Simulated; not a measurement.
# Timings for Si31C32BiH: PBEsol and HSE06

The system is a supercell of composition Si31C32BiH. A run at the HSE06 level (65 atoms, 1×1×1 shifted k mesh) took 1.8 min, on 7 threads of an Arm Neoverse V2. Every run below took under five minutes.

Cell: 65 atoms, edges of 8.714 Å, angles of 90°, 10.18 Å³ per atom. Single point with forces, populations and analysis of states, computed with an electronic-structure code. Settings: plane waves to 420 eV with PAW; a 1×1×1 shifted k mesh; no spin polarisation; symmetry off. HSE06 took 1.8 min on 7 threads of an Arm Neoverse V2. Result: largest force 0.259 eV/Å.

At one k point in this cell, the results of HSE06 may be off.

Starting cell: 65 atoms, edges of 8.714 Å, angles of 90°, 10.18 Å³ per atom. Its atoms' positions may differ from those above. Relaxation of the atoms, run with an electronic-structure code. Further output: populations. Settings: plane waves to 420 eV with PAW; a 1×1×1 shifted k mesh; no spin polarisation; symmetry off. PBEsol took 20 s on 7 threads of an Arm Neoverse V2. Result: gap 1.91 eV.

Times are wall-clock times, each measured once on a host shared with other jobs, which makes it rough. The times of the program are those of a development build of December 2026. Gaps lie between the cell's highest filled and lowest empty level on the k mesh. The 1×1×1 mesh is coarse, and a denser one would cost more. Results belong to these settings; their convergence is not shown here.
